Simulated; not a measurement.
# C2H4NSi at 6 levels of theory: results, times and hardware

C2H4NSi has 8 atoms, and is taken here with a charge of −1 and with spin multiplicity 1. A run at the CCSD(T)/def2-TZVPPD level (227 basis functions) took 29 s, on 2 threads of an AMD EPYC 9B45 (Zen 5). Every run below took under a minute.

Neighbour distances include: Si–N 1.77 Å, Si–C 1.77 Å, C–C 1.25 Å, Si–H 1.50 Å. Single points, run with an electronic-structure code. Settings: def2-TZVPPD (227 functions). Each run used 2 threads of an AMD EPYC 9B45 (Zen 5).
- PBE-D4: 1.1 s; energy −422.58093 hartree
- r²SCAN-D4: 1.9 s; energy −422.79293 hartree
- B3LYP-D4: 1.4 s; energy −422.93786 hartree
- PBE0-D4: 1.4 s; energy −422.61420 hartree, HOMO–LUMO gap 5.14 eV
- ωB97M-V: 3.9 s; energy −422.82768 hartree
- CCSD(T) (8 frozen orbitals): 29 s; energy −422.17823 hartree, correlation energy −0.70800 hartree

On like hardware and at like settings, r²SCAN-D4 took about 1.6 times as long as PBE-D4, ωB97M-V about 3.4 times and CCSD(T) about 25 times.

The CCSD(T) run was launched with `dft run in.yaml --threads 2 --pin off --events-out ev --progress --plain --max-ram 4352MiB`.

Each time is the wall time of a single run on a host shared with other jobs, which makes it rough. The times of the program are those of a development build of December 2026. Unless noted, its times include a search for a lower state from other starts. Results belong to these settings; their convergence is not shown here.
